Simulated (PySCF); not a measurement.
Timings for CClF3O2S: B97-D, B3LYP and more

CClF3O2S (SMILES O=S(=O)(Cl)C(F)(F)F) has 8 atoms, and is taken here as neutral and with spin multiplicity 1. An NMR calculation at the B3LYP/pcSseg-1 level (150 basis functions) took 12 s in PySCF, on 1 thread of an Arm Neoverse V1.

Neighbour distances: S–Cl 2.07 Å, S–O 1.44 Å, C–S 1.87 Å, C–F 1.31 Å. NMR calculations, run with PySCF 2.14.0 (with in-house routines). Settings: pcSseg-1 (150 functions); density fitting. Hardware for each run: 1 thread of an Arm Neoverse V1.

Method   Mean C shielding (ppm)  HOMO–LUMO gap (eV)  Wall time
B97-D    51.8                    4.88                19 s
KT2      57.4                    4.89                19 s
B3LYP    50.9                    6.78                12 s
WP04     42.3                    5.90                13 s
ωB97X-D  58.8                    11.00               16 s

At the same numerical settings on the same kind of machine, B3LYP took about 0.64 times as long as B97-D. A ratio under one can come from fewer iterations or a quieter host.

Each time is the wall time of a single run on a host shared with other jobs, which makes it rough. Results belong to these settings; their convergence is not shown here.
